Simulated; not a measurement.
# Timings for BSi2H3O2: HF and r²SCAN

BSi2H3O2 has 8 atoms, and is taken here as neutral and with spin multiplicity 1. A run at the r²SCAN-D4/def2-SVP level (93 basis functions) took 1.5 s, on 1 thread of an Intel Xeon 6975P-C (Granite Rapids). Every run below took under ten seconds.

Neighbour distances: Si–Si 2.28 Å, Si–O 1.67 Å, B–O 1.20 to 1.27 Å, Si–H 1.48 to 1.50 Å. Single points, computed with an electronic-structure code. Hardware for each run: 1 thread of an Intel Xeon 6975P-C (Granite Rapids).

| Method | Basis | Energy (hartree) | HOMO–LUMO gap (eV) | Wall time | Notes |
| --- | --- | --- | --- | --- | --- |
| r²SCAN-D4 | def2-SVP (93 functions) | −755.65765 | 1.50 | 1.5 s | no search from other starts |
| HF | STO-3G (36 functions) | −745.03846 | – | 0.18 s |  |

No cost ratio is given, since the runs differ in settings.

The r²SCAN-D4/def2-SVP run was launched with `dft run input.yaml --threads 1 --pin off --max-ram 2610MiB --events-out events.jsonl --progress --plain --runs-dir runs`.

Each time is the wall time of a single run on a host shared with other jobs, which makes it rough. The program was a development build of December 2026, and later builds may differ in speed. Unless noted, its times include a search for a lower state from other starts. The results hold for the settings shown, and need not be converged.
